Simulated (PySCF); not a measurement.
# Timings for C7H9N: KT3 and PBE0

C7H9N (SMILES C=CC1(N)C=CC1=C) has 17 atoms, and is taken here as neutral and with spin multiplicity 1. A run at the PBE0/def2-SVP level (157 basis functions) needed 8.2 s in PySCF, on 1 thread of an Arm Neoverse V2. Every run below took under a minute.

Neighbour distances: C–N 1.45 Å, C–C 1.32 to 1.55 Å, N–H 1.01 Å, C–H 1.07 to 1.08 Å. Single point, computed with PySCF 2.14.0 (with in-house routines). Settings: def2-SVP (157 functions); density fitting; continuum solvent, methanol. PBE0 took 8.2 s on 1 thread of an Arm Neoverse V2. Result: energy −326.18228 hartree, HOMO–LUMO gap 5.90 eV, dipole 2.16 D.

The geometry is the same as above. NMR calculation with field gradients, computed with PySCF 2.14.0 (with in-house routines). Settings: pcSseg-1 (181 functions); density fitting; continuum solvent, methanol. KT3 took 17 s on 1 thread of an Arm Neoverse V2. Result: mean C shielding 62.5 ppm, mean H shielding 26.89 ppm, HOMO–LUMO gap 3.88 eV.

Each time is the wall time of a single run on a host shared with other jobs, which makes it rough. Results belong to these settings; their convergence is not shown here.
